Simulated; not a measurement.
# The cost of calculations on Si48C47S

The system is a supercell of composition Si48C47S with a charge of +2 per cell. A run at the HSE06 level (96 atoms, 1×1×1 shifted k mesh) needed 4.1 min, on 8 threads of an Intel Xeon Platinum 8259CL (Cascade Lake). Every run below took under five minutes.

Cell: 96 atoms, edges of 9.234, 10.663 and 10.076 Å, angles of 90°, 10.33 Å³ per atom. Single points with forces, populations and analysis of states, run with an electronic-structure code. Settings: a 1×1×1 shifted k mesh; no spin polarisation; symmetry off. Each one ran with 8 threads of an Intel Xeon Platinum 8259CL (Cascade Lake).

| Method | Basis | Gap (eV) | Largest force (eV/Å) | Wall time |
| --- | --- | --- | --- | --- |
| r²SCAN | PAW, 500 eV | 2.99 | 0.118 | 40 s |
| HSE06 | PAW, 420 eV | – | 0.083 | 4.1 min |

No ratio is drawn from the two times, since the runs differ in settings. At one k point in this cell, the results of HSE06 may be off.

The HSE06 run was launched with `dft run in.yaml --threads 8 --pin off --max-ram 15200MiB --runs-dir r --events-out ev --progress --plain`.

Each time is the wall time of a single run on a shared host, where other jobs can slow it. The program was a development build of December 2026, and later builds may differ in speed. Gaps lie between the cell's highest filled and lowest empty level on the k mesh. The results hold for the settings shown, and need not be converged.
